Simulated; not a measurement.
# ZrSnO4: results and run times by method

The system is a crystal of composition ZrSnO4. A run at the HSE06 level (12 atoms, 4×4×4 k mesh) needed 91 s, on one NVIDIA H100 GPU and 2 threads of an AMD EPYC 7R13 (Zen 3).

Cell: 12 atoms, space group P2_1, edges of 5.157, 5.009 and 5.548 Å, angles of 90°, 94.3° and 90°, 11.91 Å³ per atom. Single points with forces, stress and bands on a path, run with an electronic-structure code. Settings: no spin polarisation. Each run used one NVIDIA H100 GPU and 2 threads of an AMD EPYC 7R13 (Zen 3).

| Method | Basis | k mesh | Gap (eV) | Pressure (GPa) | Largest force (eV/Å) | Wall time | Notes |
| --- | --- | --- | --- | --- | --- | --- | --- |
| PBE | PAW, 420 eV | 6×6×6 | 3.17 | 5.7 | 0.254 | 10 s |  |
| r²SCAN | PAW, 500 eV | 6×6×6 | 3.78 | 0.0 | 0.001 | 5.6 s | also fields on a grid |
| HSE06 | PAW, 420 eV | 4×4×4 | 4.81 | −2.0 | 0.107 | 91 s | also fields on a grid |
| PBE0 | PAW, 420 eV | 4×4×4 | 5.55 | −2.0 | 0.100 | 78 s |  |

No ratio to PBE is drawn for r²SCAN, HSE06 or PBE0, since the runs differ in settings.

Starting cell: 12 atoms, space group P2_1, edges of 5.206, 5.035 and 5.641 Å, angles of 90°, 93.8° and 90°, 12.30 Å³ per atom. Relaxation of cell and atoms, computed with an electronic-structure code. Further output: fields on a grid. Settings: plane waves to 500 eV with PAW; a 6×6×4 k mesh; no spin polarisation. r²SCAN took 20 s on one NVIDIA H100 GPU and 2 threads of an AMD EPYC 7R13 (Zen 3). Result: relaxed volume 11.91 Å³/atom, gap 3.78 eV.

Times are wall-clock times, each measured once on a shared host, where other jobs can slow it. Other jobs may have used the GPU too. The times of the program are those of a development build of December 2026. Gaps are read on the k mesh, which can miss the band edges. The results hold for the settings shown, and need not be converged.
